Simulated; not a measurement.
# What r²SCAN and CCSD(T) cost for C5H5FN2O

C5H5FN2O (SMILES O=Cc1c[nH]c(CF)n1) has 14 atoms, and is taken here as neutral and with spin multiplicity 1. A run at the CCSD(T)/def2-SVP level (151 basis functions) finished in 2.5 min, on 2 threads of an Intel Xeon at 2.5 GHz (Skylake/Cascade Lake). Every run below took under five minutes.

Neighbour distances include: C–F 1.38 Å, C–O 1.21 Å, C–N 1.31 to 1.38 Å, C–C 1.39 to 1.50 Å. Single points, run with an electronic-structure code. Hardware for each run: 2 threads of an Intel Xeon at 2.5 GHz (Skylake/Cascade Lake).
- MP2 (def2-TZVPP, 349 functions; 9 frozen orbitals): 53 s; energy −477.28690 hartree, correlation energy −1.66176 hartree
- CCSD(T) (def2-SVP, 151 functions; 9 frozen orbitals): 2.5 min; energy −476.49368 hartree, correlation energy −1.42123 hartree

No cost ratio is given, since the runs differ in settings.

Another geometry was used too. Neighbour distances include: C–F 1.37 Å, C–O 1.21 Å, C–N 1.30 to 1.37 Å, C–C 1.38 to 1.49 Å. Single point, run with an electronic-structure code. Settings: def2-SVP (151 functions); no search from other starts. r²SCAN-D4 took 7.2 s on 2 threads of an Intel Xeon at 2.5 GHz (Skylake/Cascade Lake). Result: energy −477.49548 hartree, HOMO–LUMO gap 3.79 eV.

The CCSD(T)/def2-SVP run was launched with `dft run input.yaml --threads 2 --pin off --max-ram 5220MiB --events-out events.jsonl --progress --plain --runs-dir runs`.

Each time is the wall time of a single run on a shared host, where other jobs can slow it. The program was a development build of December 2026, and later builds may differ in speed. Unless noted, its times include a search for a lower state from other starts. The results hold for the settings shown, and need not be converged.
